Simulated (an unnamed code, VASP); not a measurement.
# Na3SI at 4 levels of theory: results, times and hardware

The system is a crystal of composition Na3SI. A run at the HSE06 level (5 atoms, 2×2×2 k mesh) needed 5.6 s in the unnamed code, on 4 threads of an Arm Neoverse V2.

Cell: 5 atoms, space group Pm-3m, edges of 5.280 Å, angles of 90°, 29.43 Å³ per atom. Single points with forces and stress, computed with the unnamed code. Settings: no spin polarisation.

| Method | Basis | k mesh | Gap (eV) | Pressure (GPa) | Wall time | Hardware |
| --- | --- | --- | --- | --- | --- | --- |
| PBE | PAW, 420 eV | 4×4×4 | 2.54 | 0.5 | 0.79 s | 4 threads, Arm Neoverse V2 |
| r²SCAN | PAW, 500 eV | 4×4×4 | 3.14 | 0.0 | 3.4 s | 2 threads, Arm Neoverse V2 |
| HSE06 | PAW, 420 eV | 2×2×2 | 3.55 | 0.4 | 5.6 s | 4 threads, Arm Neoverse V2 |

No ratio to PBE is drawn for r²SCAN or HSE06, since the runs differ in hardware or settings.

Starting cell: 5 atoms, space group Pm-3m, edges of 5.253 Å, angles of 90°, 28.99 Å³ per atom. Relaxation of cell and atoms, computed with VASP 6.6.1. Settings: plane waves to 600 eV with PAW (I, Na_pv, S); a 4×4×4 k mesh; no spin polarisation; r²SCAN+rVV10. Result: relaxed volume 28.86 Å³/atom, gap 3.10 eV.

r²SCAN+rVV10 includes a first step with PBE.

The HSE06 run was launched with `dft run input.yaml --threads 4 --pin off --max-ram 4608MiB --backend cpu --events-out ev --progress --plain --runs-dir out`.

Each time is the wall time of a single run on a shared host, where other jobs can slow it. The unnamed code was a development build of December 2026, and later builds may differ in speed. Gaps are read on the k mesh, which can miss the band edges. The results hold for the settings shown, and need not be converged.
